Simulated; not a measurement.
Timings for CH7OSi: PBE, CCSD(T) and more

CH7OSi has 10 atoms, and is taken here as neutral and with spin multiplicity 2. A run at the CCSD(T)/def2-TZVPP level (202 basis functions) needed 1.9 min, on 4 threads of an AMD EPYC 7R43 (Zen 3).

Neighbour distances: C–O 1.36 Å, Si–H 1.48 to 1.49 Å, C–H 1.10 to 1.11 Å. No bond of normal length joins SiH4 and CH3O, which come within 2.85 Å. The geometry need not be a minimum. Single points, run with an electronic-structure code. Settings: unrestricted. Hardware for each run: 4 threads of an AMD EPYC 7R43 (Zen 3).

Method     Basis                       Energy (hartree)  Correlation energy (hartree)  Wall time  Notes
LDA        def2-TZVPP (202 functions)  −404.84083        –                             2.1 s
PBE-D4     def2-TZVPP (202 functions)  −406.69126        –                             3.4 s
B97M-V     def2-TZVPP (202 functions)  −406.89018        –                             17 s
r²SCAN-D4  def2-TZVPP (202 functions)  −406.89626        –                             9.5 s
HF         STO-3G (26 functions)       −400.86169        –                             0.25 s
B3LYP-D4   def2-TZVPP (202 functions)  −407.03020        –                             7.0 s
PBE0-D4    def2-TZVPP (202 functions)  −406.73169        –                             7.0 s
ωB97M-V    def2-TZVPP (202 functions)  −406.89814        –                             19 s
B2PLYP     def2-TZVPP (202 functions)  −406.77093        –                             9.0 s      7 frozen orbitals
MP2        def2-QZVPP (394 functions)  −406.29613        −0.55292                      31 s       7 frozen orbitals
RPA@PBE    def2-TZVPP (202 functions)  −406.63379        −0.95821                      7.5 s      7 frozen orbitals
CCSD(T)    def2-TZVPP (202 functions)  −406.31740        −0.58891                      1.9 min    7 frozen orbitals

No ratio to PBE-D4/def2-TZVPP is drawn for the higher levels, because of different settings or searches for a lower state.

The CCSD(T)/def2-TZVPP run was launched with:
    dft run in.yaml --threads 4 --pin off --events-out ev --progress --plain --max-ram 9574MiB

Each time is the wall time of a single run on a host shared with other jobs, which makes it rough. The program was a development build of December 2026, and later builds may differ in speed. Unless noted, its times include a search for a lower state from other starts. The results hold for the settings shown, and need not be converged.
